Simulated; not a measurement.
Timings for C6H7B: PBE, CCSD(T) and more

C6H7B has 14 atoms, and is taken here as neutral and with spin multiplicity 1. A run at the CCSD(T)/def2-SVP level (133 basis functions) needed 19 s, on 4 threads of an Arm Neoverse V1, building on an earlier run. Every run below took under a minute.

Neighbour distances: C–C 1.41 to 1.49 Å, B–C 1.92 to 1.94 Å, C–H 1.09 to 1.10 Å. Single points, run with an electronic-structure code. Settings: no search from other starts. Each one ran with 4 threads of an Arm Neoverse V1.

Method     Basis                      Energy (hartree)  Correlation energy (hartree)  HOMO–LUMO gap (eV)  Wall time  Notes
PBE-D4     def2-TZVP (259 functions)  −257.33786        –                             3.78                3.0 s      started from an earlier run
revPBE-D4  def2-TZVP (259 functions)  −257.64782        –                             3.83                3.0 s      started from an earlier run
r²SCAN-D4  def2-TZVP (259 functions)  −257.52290        –                             4.25                6.0 s      started from an earlier run
HF         6-31G (77 functions)       −255.71455        –                             12.48               0.45 s
B3LYP-D4   6-31G (77 functions)       −257.51375        –                             5.42                1.1 s
PBE0-D4    def2-TZVP (259 functions)  −257.37174        –                             5.88                4.1 s      started from an earlier run
ωB97M-V    def2-TZVP (259 functions)  −257.56622        –                             9.91                12 s       started from an earlier run
PBE-QIDH   def2-TZVP (259 functions)  −257.31567        –                             –                   22 s       7 frozen orbitals; started from an earlier run; also forces
MP2        def2-TZVP (259 functions)  −256.98828        −1.05491                      –                   4.4 s      7 frozen orbitals; started from an earlier run
RPA@PBE    def2-TZVP (259 functions)  −257.56232        −1.68541                      –                   8.0 s      7 frozen orbitals; started from an earlier run
CCSD(T)    def2-SVP (133 functions)   −256.63010        −0.97491                      –                   19 s       7 frozen orbitals; started from an earlier run

No ratio to PBE-D4/def2-TZVP is drawn for the higher levels, because of different settings or a start from an earlier run.

The CCSD(T)/def2-SVP run was launched with:
    dft run in.yaml --threads 4 --pin off --events-out ev --progress --plain --max-ram 4787MiB

Times are wall-clock times, each measured once on a shared host, where other jobs can slow it. The program was a development build of December 2026, and later builds may differ in speed. Results belong to these settings; their convergence is not shown here.
